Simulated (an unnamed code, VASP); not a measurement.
# What r²SCAN cost for RbAlH4

The system is a crystal of composition RbAlH4. A relaxation of cell and atoms at the r²SCAN+rVV10 level (6 atoms, 6×6×6 k mesh) needed 18 min in VASP, with 1 MPI rank on an Intel Xeon 6975P-C (Granite Rapids).

Starting cell: 6 atoms, space group F-43m, edges of 5.328 Å, angles of 60°, 17.83 Å³ per atom. Relaxation of cell and atoms, run with VASP 6.6.1. Settings: plane waves to 550 eV with PAW (Al, H, Rb_sv); a 6×6×6 k mesh; no spin polarisation. r²SCAN+rVV10 took 18 min with 1 MPI rank on an Intel Xeon 6975P-C (Granite Rapids). Result: relaxed volume 18.26 Å³/atom, gap 4.78 eV.

The time of r²SCAN+rVV10 includes a first relaxation with PBE, which took 56 s.

Starting cell: 6 atoms, space group F-43m, edges of 5.087 Å, angles of 60°, 15.51 Å³ per atom. Relaxation of cell and atoms, computed with the unnamed code. Settings: plane waves to 420 eV with PAW; a 6×6×6 k mesh; no spin polarisation; PBEsol. Result: relaxed volume 17.83 Å³/atom, gap 4.34 eV.

Each step of the r²SCAN+rVV10 run was launched with `mpirun -np 1 vasp_std > vasp.out`.

Times are wall-clock times, each measured once on a shared host, where other jobs can slow it. Gaps are read on the k mesh, which can miss the band edges. The results hold for the settings shown, and need not be converged.
